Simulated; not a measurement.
# C9H9CrN3O3: results and run times by method

C9H9CrN3O3 has 25 atoms, and is taken here as neutral and with spin multiplicity 1. A run at the MP2/def2-TZVP level (564 basis functions) finished in 9.5 s, on one NVIDIA H100 GPU and 2 threads of an AMD EPYC 7R13 (Zen 3), building on an earlier run.

Neighbour distances: Cr–C 1.87 to 1.94 Å, C–O 1.16 Å, C–N 1.18 to 1.40 Å, C–H 1.10 Å. Single points, run with an electronic-structure code. Settings: no search from other starts. Each run used one NVIDIA H100 GPU and 2 threads of an AMD EPYC 7R13 (Zen 3).
- PBE-D4 (def2-TZVP, 564 functions; density fitting; started from an earlier run; also forces): 7.5 s; energy −1782.07551 hartree, HOMO–LUMO gap 3.69 eV, dipole 8.56 D
- B97M-V (def2-TZVP, 564 functions; density fitting; started from an earlier run): 8.5 s; energy −1782.74956 hartree, HOMO–LUMO gap 3.97 eV
- r²SCAN-D4 (def2-TZVP, 564 functions; density fitting; started from an earlier run): 8.0 s; energy −1782.69288 hartree, HOMO–LUMO gap 4.00 eV
- HF (STO-3G, 102 functions): 2.5 s; energy −1756.58158 hartree, HOMO–LUMO gap 9.05 eV
- PBE0-D4 (def2-TZVP, 564 functions; density fitting; started from an earlier run): 8.5 s; energy −1782.02035 hartree, HOMO–LUMO gap 5.57 eV
- MP2 (def2-TZVP, 564 functions; 20 frozen orbitals; started from an earlier run): 9.5 s; energy −1780.82054 hartree, correlation energy −3.43964 hartree

No ratio to PBE-D4/def2-TZVP is drawn for the higher levels, since the runs differ in settings.

The MP2/def2-TZVP run was launched with `dft run in.yaml --threads 2 --pin off --events-out ev --progress --plain --max-ram 22528MiB --backend cuda --devices 0, --max-vram 18GiB`.

Each time is the wall time of a single run on a host shared with other jobs, which makes it rough. Other jobs may have used the GPU too. The program was a development build of December 2026, and later builds may differ in speed. The results hold for the settings shown, and need not be converged.
